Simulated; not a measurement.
C2H2Se at 11 levels of theory: results, times and hardware

C2H2Se (SMILES C1=C[Se]1) has 5 atoms, and is taken here as neutral and with spin multiplicity 1. A run at the CCSD(T)/def2-TZVPP level (138 basis functions) finished in 9.0 s, on 2 threads of an Intel Xeon Platinum 8375C (Ice Lake). Every run below took under a minute.

Neighbour distances: C–Se 1.98 Å, C–C 1.27 Å, C–H 1.08 Å. Single points, computed with an electronic-structure code. Each one ran with 2 threads of an Intel Xeon Platinum 8375C (Ice Lake).

Method     Basis                       Energy (hartree)  Correlation energy (hartree)  HOMO–LUMO gap (eV)  Dipole (D)  Wall time  Notes
BLYP-D4    def2-TZVPP (138 functions)  −2478.91574       –                             2.83                –           1.5 s
revPBE-D4  def2-TZVPP (138 functions)  −2478.69480       –                             2.89                –           1.4 s
B97M-V     def2-TZVPP (138 functions)  −2478.46056       –                             3.41                –           4.6 s
r²SCAN-D4  def2-TZVPP (138 functions)  −2478.83785       –                             3.24                2.30        3.0 s      also forces
HSE06-D4   def2-TZVPP (138 functions)  −2478.51850       –                             4.20                –           2.3 s
LC-ωPBE    def2-TZVPP (138 functions)  −2478.50371       –                             9.89                –           1.7 s
PBE0-D4    def2-TZVPP (138 functions)  −2478.52000       –                             4.98                –           3.2 s
B2PLYP     def2-TZVPP (138 functions)  −2478.45079       –                             –                   –           4.4 s      11 frozen orbitals
MP2        def2-QZVPP (263 functions)  −2477.62488       −0.90627                      –                   –           13 s       11 frozen orbitals
RPA@PBE    def2-TZVPP (138 functions)  −2477.53458       −0.90069                      –                   –           4.6 s      11 frozen orbitals
CCSD(T)    def2-TZVPP (138 functions)  −2477.29143       −0.62381                      –                   –           9.0 s      11 frozen orbitals

At the same numerical settings on the same kind of machine, HSE06-D4/def2-TZVPP took about 1.6 times as long as BLYP-D4/def2-TZVPP, B2PLYP/def2-TZVPP about 3.0 times and CCSD(T)/def2-TZVPP about 6.2 times. No ratio to BLYP-D4/def2-TZVPP is drawn for some of the others, because of different settings or possibly different loads on the hosts.

The CCSD(T)/def2-TZVPP run was launched with:
    dft run in.yaml --threads 2 --pin off --events-out ev --progress --plain --max-ram 4352MiB

Each time is the wall time of a single run on a host shared with other jobs, which makes it rough. The times of the program are those of a development build of December 2026. Unless noted, its times include a search for a lower state from other starts. Results belong to these settings; their convergence is not shown here.
